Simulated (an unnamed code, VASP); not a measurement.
# CuTe at 4 levels of theory: results, times and hardware

The system is a crystal of composition CuTe. A run at the HSE06 level (2 atoms, 4×4×4 k mesh) needed 5.4 min in VASP, with 1 MPI rank on an Intel Xeon Platinum 8488C (Sapphire Rapids).

Cell: 2 atoms, space group Pm-3m, edges of 3.585 Å, angles of 90°, 23.03 Å³ per atom. Single points, run with VASP 6.6.1. Settings: plane waves to 520 eV with PAW (Cu, Te); no spin polarisation.
- PBE (8×8×8 mesh): 23 s with 1 MPI rank on an AMD EPYC 7R43 (Zen 3); no gap, pressure −6.4 GPa
- HSE06 (4×4×4 mesh): 5.4 min with 1 MPI rank on an Intel Xeon Platinum 8488C (Sapphire Rapids); no gap, pressure −7.6 GPa

No ratio is drawn from the two times, since the runs differ in hardware and settings. The time of HSE06 includes a first step with PBE, which took 5.4 s.

Another cell: 4 atoms, space group Pm-3m, edges of 4.915, 4.915 and 6.951 Å, angles of 45°, 45° and 60°, 20.99 Å³ per atom. Single points with forces, stress and populations, computed with the unnamed code. Settings: a 6×6×6 k mesh; spin-polarised.
- LDA+U (plane waves to 420 eV with PAW; U = 1 eV on Cu; total moment held): no gap, pressure −8.1 GPa
- r²SCAN+U (plane waves to 500 eV with PAW; U = 2 eV on Cu; also fields on a grid): no gap, pressure −2.1 GPa

Each step of the HSE06 run was launched with `mpirun -np 1 vasp_std > vasp.out`.

Times are wall-clock times, each measured once on a shared host, where other jobs can slow it. The unnamed code was a development build of December 2026. Some runs may not have reached the lowest state. The results hold for the settings shown, and need not be converged.
